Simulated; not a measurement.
# The cost of calculations on C4H12Br2N2Ti

C4H12Br2N2Ti has 21 atoms, and is taken here as neutral and with spin multiplicity 1. A run at the MP2/def2-SVP level (239 basis functions) needed 14 s, on 4 threads of an Arm Neoverse V1, building on an earlier run. Every run below took under a minute.

Neighbour distances include: Ti–Br 2.38 to 2.40 Å, Ti–N 1.84 Å, Ti–C 2.75 to 2.80 Å, C–N 1.44 to 1.45 Å. Single points, run with an electronic-structure code. Settings: no search from other starts. Hardware for each run: 4 threads of an Arm Neoverse V1.

| Method | Basis | Energy (hartree) | Correlation energy (hartree) | HOMO–LUMO gap (eV) | Dipole (D) | Wall time | Notes |
| --- | --- | --- | --- | --- | --- | --- | --- |
| LDA | def2-TZVP (399 functions) | −6255.70203 | – | 2.64 | – | 7.0 s | started from an earlier run |
| PBE-D4 | def2-TZVP (399 functions) | −6265.91214 | – | 2.73 | 4.51 | 15 s | started from an earlier run; also forces |
| r²SCAN-D4 | def2-TZVP (399 functions) | −6267.02760 | – | 3.04 | – | 27 s | started from an earlier run |
| HF | 6-31G (159 functions) | −6259.84070 | – | 11.79 | – | 5.5 s |  |
| B3LYP-D4 | 6-31G (159 functions) | −6266.37088 | – | 4.42 | – | 8.0 s |  |
| BHLYP-D4 | def2-TZVP (399 functions) | −6267.01306 | – | 7.16 | – | 36 s | started from an earlier run |
| PBE0-D4 | def2-TZVP (399 functions) | −6266.12067 | – | 4.90 | – | 32 s | started from an earlier run |
| MP2 | def2-SVP (239 functions) | −6261.53847 | −1.72576 | – | – | 14 s | 29 frozen orbitals; started from an earlier run |

On like hardware and at like settings, B3LYP-D4/6-31G took about 1.5 times as long as HF/6-31G. No ratio to HF/6-31G is drawn for BHLYP-D4/def2-TZVP, PBE0-D4/def2-TZVP or MP2/def2-SVP, since the runs differ in settings.

The MP2/def2-SVP run was launched with `dft run in.yaml --threads 4 --pin off --events-out ev --progress --plain --max-ram 6963MiB`.

Times are wall-clock times, each measured once on a shared host, where other jobs can slow it. The times of the program are those of a development build of December 2026. The results hold for the settings shown, and need not be converged.
